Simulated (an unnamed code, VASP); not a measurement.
# LuP3Te: results and run times by method

The system is a crystal of composition LuP3Te. A relaxation of cell and atoms at the r²SCAN+rVV10 level (5 atoms, 8×8×8 k mesh) took 4.3 min in the unnamed code, on 2 threads of an AMD EPYC 7R43 (Zen 3).

Starting cell: 5 atoms, space group R3m, edges of 9.189 Å, angles of 22.5°, 19.86 Å³ per atom. Relaxation of cell and atoms, computed with the unnamed code. Settings: plane waves to 500 eV with PAW; an 8×8×8 k mesh; no spin polarisation. r²SCAN+rVV10 took 4.3 min on 2 threads of an AMD EPYC 7R43 (Zen 3). Result: relaxed volume 20.82 Å³/atom, no gap.

Another cell: 5 atoms, space group R3m, edges of 5.961 Å, angles of 50.3°, 23.08 Å³ per atom. Single point with forces and stress, computed with VASP 6.6.1. Settings: plane waves to 600 eV with PAW (Lu, P, Te); a 4×4×4 k mesh; no spin polarisation; PBEsol. Result: no gap, pressure 0.2 GPa, largest force 0.028 eV/Å.

The r²SCAN+rVV10 run was launched with `dft run input.yaml --threads 2 --pin off --max-ram 2211MiB --backend cpu --events-out ev --progress --plain --runs-dir out`.

Each time is the wall time of a single run on a shared host, where other jobs can slow it. The times of the unnamed code are those of a development build of December 2026. The results hold for the settings shown, and need not be converged.
